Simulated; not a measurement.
# How long does CCSD(T) take for C2H6OSSi?

C2H6OSSi (SMILES C[Si]1(O)CS1) has 11 atoms, and is taken here as neutral and with spin multiplicity 1. A run at the CCSD(T)/def2-TZVPP level (261 basis functions) needed 2.4 min, on 4 threads of an Arm Neoverse V2. Every run below took under five minutes.

Neighbour distances include: Si–S 2.08 Å, Si–O 1.64 Å, C–S 1.89 Å, Si–C 1.83 to 1.84 Å. Single points, run with an electronic-structure code. Each one ran with 4 threads of an Arm Neoverse V2.

| Method | Basis | Energy (hartree) | Correlation energy (hartree) | HOMO–LUMO gap (eV) | Dipole (D) | Wall time | Notes |
| --- | --- | --- | --- | --- | --- | --- | --- |
| LDA | def2-TZVPP (261 functions) | −839.08105 | – | 4.95 | – | 1.2 s |  |
| revPBE-D4 | def2-TZVPP (261 functions) | −842.73875 | – | 5.04 | – | 1.9 s |  |
| B97M-V | def2-TZVPP (261 functions) | −842.70325 | – | 5.59 | – | 8.0 s |  |
| r²SCAN-D4 | def2-TZVPP (261 functions) | −842.76120 | – | 5.60 | 1.54 | 4.3 s | also forces |
| HSE06-D4 | def2-TZVPP (261 functions) | −842.44329 | – | 6.38 | – | 3.3 s |  |
| PBE0-D4 | def2-TZVPP (261 functions) | −842.46593 | – | 7.16 | – | 3.0 s |  |
| r²SCAN0-D4 | def2-TZVPP (261 functions) | −842.73526 | – | 7.56 | – | 5.0 s |  |
| B2PLYP | def2-TZVPP (261 functions) | −842.52355 | – | – | – | 5.5 s | 13 frozen orbitals |
| MP2 | def2-QZVPP (491 functions) | −841.68453 | −0.94229 | – | – | 24 s | 13 frozen orbitals |
| RPA@PBE | def2-TZVPP (261 functions) | −842.08901 | −1.43238 | – | – | 4.3 s | 13 frozen orbitals |
| CCSD(T) | def2-TZVPP (261 functions) | −841.67217 | −0.95746 | – | – | 2.4 min | 13 frozen orbitals |

On like hardware and at like settings, B2PLYP/def2-TZVPP took about 4.6 times as long as LDA/def2-TZVPP, RPA@PBE/def2-TZVPP about 3.5 times and CCSD(T)/def2-TZVPP about 120 times. No ratio to LDA/def2-TZVPP is drawn for r²SCAN-D4/def2-TZVPP or MP2/def2-QZVPP, since the runs differ in settings.

The CCSD(T)/def2-TZVPP run was launched with `dft run in.yaml --threads 4 --pin off --events-out ev --progress --plain --max-ram 10444MiB`.

Each time is the wall time of a single run on a host shared with other jobs, which makes it rough. The program was a development build of December 2026, and later builds may differ in speed. Unless noted, its times include a search for a lower state from other starts. Results belong to these settings; their convergence is not shown here.
